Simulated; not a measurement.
# Timings for ZnAl32C4H10O48: PBE, r²SCAN and more

The system is a slab of composition ZnAl32C4H10O48. A run at the r²SCAN level (95 atoms, 1×1×1 k mesh) needed 5.4 s, on one NVIDIA H100 GPU and 4 threads of an AMD EPYC 7R13 (Zen 3).

Cell: 95 atoms, edges of 9.518, 9.518 and 23.672 Å, angles of 90°, 90° and 120°. Single points with forces, computed with an electronic-structure code. Settings: a 1×1×1 k mesh; no spin polarisation. Each one ran with one NVIDIA H100 GPU and 4 threads of an AMD EPYC 7R13 (Zen 3).
- PBE (plane waves to 420 eV with PAW): 3.0 s; gap 0.20 eV, largest force 6.395 eV/Å
- RPBE (plane waves to 420 eV with PAW): 3.2 s; gap 0.21 eV, largest force 6.188 eV/Å
- r²SCAN (plane waves to 500 eV with PAW): 5.4 s; gap 0.22 eV, largest force 7.204 eV/Å

No ratio to PBE is drawn for r²SCAN, since the runs differ in settings. The forces show that the atoms are well away from equilibrium.

Times are wall-clock times, each measured once on a host shared with other jobs, which makes it rough. Other jobs may have used the GPU too. The times of the program are those of a development build of December 2026. Gaps lie between the cell's highest filled and lowest empty level on the k mesh. The 1×1×1 mesh is coarse, and a denser one would cost more. Results belong to these settings; their convergence is not shown here.
